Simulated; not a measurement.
# The cost of calculations on C5H12O

C5H12O (SMILES CC(C)C(C)O) has 18 atoms, and is taken here as neutral and with spin multiplicity 1. A run at the CCSD(T)/def2-TZVPP level (354 basis functions) took 8.6 s, on one NVIDIA H100 GPU and 2 threads of an AMD EPYC 7R13 (Zen 3). Every run below took under ten seconds.

Neighbour distances: C–O 1.42 Å, C–C 1.52 Å, O–H 0.96 Å, C–H 1.09 to 1.10 Å. Single points, run with an electronic-structure code. Each one ran with one NVIDIA H100 GPU and 2 threads of an AMD EPYC 7R13 (Zen 3).

| Method | Basis | Energy (hartree) | Correlation energy (hartree) | HOMO–LUMO gap (eV) | Dipole (D) | Wall time | Notes |
| --- | --- | --- | --- | --- | --- | --- | --- |
| LDA | def2-TZVPP (354 functions) | −270.66914 | – | 6.29 | – | 2.0 s |  |
| revPBE-D4 | def2-TZVPP (354 functions) | −273.04273 | – | 6.33 | – | 2.6 s |  |
| B97M-V | def2-TZVPP (354 functions) | −273.07615 | – | 7.03 | – | 4.9 s |  |
| r²SCAN-D4 | def2-TZVPP (354 functions) | −272.93144 | – | 7.40 | 1.42 | 3.3 s | also forces |
| HSE06-D4 | def2-TZVPP (354 functions) | −272.75902 | – | 8.01 | – | 2.8 s |  |
| PBE0-D4 | def2-TZVPP (354 functions) | −272.77616 | – | 8.79 | – | 2.4 s |  |
| r²SCANh-D4 | def2-TZVPP (354 functions) | −272.92136 | – | 8.26 | – | 2.6 s |  |
| PBE-QIDH | def2-TZVPP (354 functions) | −272.73318 | – | – | – | 4.3 s | 6 frozen orbitals |
| MP2 | def2-QZVPP (702 functions) | −272.51225 | −1.20261 | – | – | 4.6 s | 6 frozen orbitals |
| RPA@PBE | def2-TZVPP (354 functions) | −273.10104 | −1.86267 | – | – | 4.2 s | 6 frozen orbitals |
| CCSD(T) | def2-TZVPP (354 functions) | −272.52832 | −1.23157 | – | – | 8.6 s | 6 frozen orbitals |

No ratio to LDA/def2-TZVPP is drawn for the higher levels, because of different settings or a GPU on a shared host.

The CCSD(T)/def2-TZVPP run was launched with `dft run in.yaml --threads 2 --pin off --events-out ev --progress --plain --max-ram 22528MiB --backend cuda --devices 0, --max-vram 18GiB`.

Each time is the wall time of a single run on a host shared with other jobs, which makes it rough. Other jobs may have used the GPU too. The program was a development build of December 2026, and later builds may differ in speed. Unless noted, its times include a search for a lower state from other starts. The results hold for the settings shown, and need not be converged.
